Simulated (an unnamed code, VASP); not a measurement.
# Cs6Pb5SnBr18: results and run times by method

The system is an interface cell of composition Cs6Pb5SnBr18. A run at the HSE06 level (30 atoms, 4×4×1 k mesh) took 2.6 min in the unnamed code, on one NVIDIA H100 GPU and 4 threads of an AMD EPYC 7R13 (Zen 3).

Cell: 30 atoms, edges of 5.750, 5.750 and 35.285 Å, angles of 90°. Single point with forces, populations, fields on a grid and analysis of states, computed with the unnamed code. Settings: plane waves to 420 eV with PAW; a 4×4×1 k mesh; no spin polarisation. HSE06 took 2.6 min on one NVIDIA H100 GPU and 4 threads of an AMD EPYC 7R13 (Zen 3). Result: gap 1.35 eV, largest force 0.012 eV/Å.

The cell is the same as above. Single point with forces and stress, computed with VASP 6.6.1. Settings: plane waves to 400 eV with PAW (Br, Cs_sv, Pb_d, Sn_d); a 5×5×1 k mesh; no spin polarisation; PBEsol, with 1 MPI rank on an Intel Xeon (Emerald Rapids). Result: gap 1.53 eV, largest force 0.005 eV/Å.

The HSE06 run was launched with `dft run in.yaml --threads 4 --pin off --max-ram 61750MiB --runs-dir r --events-out ev --progress --plain --backend cuda --devices 0, --max-vram 37GiB`.

Each time is the wall time of a single run on a shared host, where other jobs can slow it. Other jobs may have used the GPU too. The unnamed code was a development build of December 2026, and later builds may differ in speed. Gaps lie between the cell's highest filled and lowest empty level on the k mesh. Results belong to these settings; their convergence is not shown here.
